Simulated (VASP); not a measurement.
# The cost of calculations on W2Pt

The system is a crystal of composition W2Pt. A run at the r²SCAN level (6 atoms, 10×10×10 k mesh) took 11 min in VASP, with 1 MPI rank on an AMD EPYC (Zen 5).

Cell: 6 atoms, space group Fd-3m, edges of 5.216 Å, angles of 60°, 16.73 Å³ per atom. Single points, computed with VASP 6.6.1. Settings: a 10×10×10 k mesh; no spin polarisation.

| Method | Basis | Gap (eV) | Pressure (GPa) | Wall time | Hardware |
| --- | --- | --- | --- | --- | --- |
| PBE | PAW (Pt, W_sv), 500 eV | none | 0.5 | 3.5 min | 1 MPI rank, Intel Xeon (Emerald Rapids) |
| r²SCAN | PAW (Pt, W_sv), 550 eV | none | −4.0 | 11 min | 1 MPI rank, AMD EPYC (Zen 5) |

No ratio is drawn from the two times, since the runs differ in hardware and settings. The time of r²SCAN includes a first step with PBE, which took 2.5 min.

Each step of the r²SCAN run was launched with `mpirun -np 1 vasp_std > vasp.out`.

Each time is the wall time of a single run on a host shared with other jobs, which makes it rough. Results belong to these settings; their convergence is not shown here.
